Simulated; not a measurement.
# C3H7BGeN2: results and run times by method

C3H7BGeN2 (SMILES Bc1cn[nH][c]1[GeH3]) has 14 atoms, and is taken here as neutral and with spin multiplicity 1. A run at the r²SCAN-D4/def2-SVP level (151 basis functions) needed 3.9 s, on 2 threads of an Arm Neoverse V1. Every run below took under ten seconds.

Neighbour distances include: Ge–C 1.93 Å, N–N 1.33 Å, C–N 1.31 to 1.35 Å, C–C 1.40 to 1.42 Å. Single points, run with an electronic-structure code. Each one ran with 2 threads of an Arm Neoverse V1.
- r²SCAN-D4 (def2-SVP, 151 functions; no search from other starts): 3.9 s; energy −2329.24659 hartree, HOMO–LUMO gap 4.47 eV
- HF (STO-3G, 55 functions): 0.44 s; energy −2299.88953 hartree

No cost ratio is given, since the runs differ in settings.

The r²SCAN-D4/def2-SVP run was launched with `dft run input.yaml --threads 2 --pin off --max-ram 5220MiB --events-out events.jsonl --progress --plain --runs-dir runs`.

Times are wall-clock times, each measured once on a shared host, where other jobs can slow it. The program was a development build of December 2026, and later builds may differ in speed. Unless noted, its times include a search for a lower state from other starts. The results hold for the settings shown, and need not be converged.
